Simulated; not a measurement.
# Timings for CH6FGaSi: r²SCAN and PBE0

CH6FGaSi has 10 atoms, and is taken here as neutral and with spin multiplicity 3, which need not be its ground state. A run at the PBE0/def2-TZVPD level (228 basis functions) finished in 18 s, on 2 threads of an AMD EPYC 7R43 (Zen 3).

Neighbour distances include: Ga–Si 2.86 Å, Ga–C 2.02 Å, Si–F 1.69 Å, Si–C 1.84 Å. Single point, run with an electronic-structure code. Settings: def2-TZVPD (228 functions); unrestricted. PBE0 took 18 s on 2 threads of an AMD EPYC 7R43 (Zen 3). Result: energy −2355.31557 hartree.

Another geometry was used too. Neighbour distances include: Ga–Si 2.88 Å, Ga–C 2.06 Å, Si–F 1.71 Å, Si–C 1.88 Å. Single point, computed with an electronic-structure code. Settings: def2-SVP (108 functions); unrestricted; no search from other starts. r²SCAN-D4 took 3.9 s on 2 threads of an AMD EPYC 7R43 (Zen 3). Result: energy −2355.21567 hartree.

The PBE0/def2-TZVPD run was launched with `dft run input.yaml --threads 2 --pin off --max-ram 4350MiB --events-out events.jsonl --progress --plain --runs-dir runs`.

Each time is the wall time of a single run on a shared host, where other jobs can slow it. The times of the program are those of a development build of December 2026. Unless noted, its times include a search for a lower state from other starts. Results belong to these settings; their convergence is not shown here.
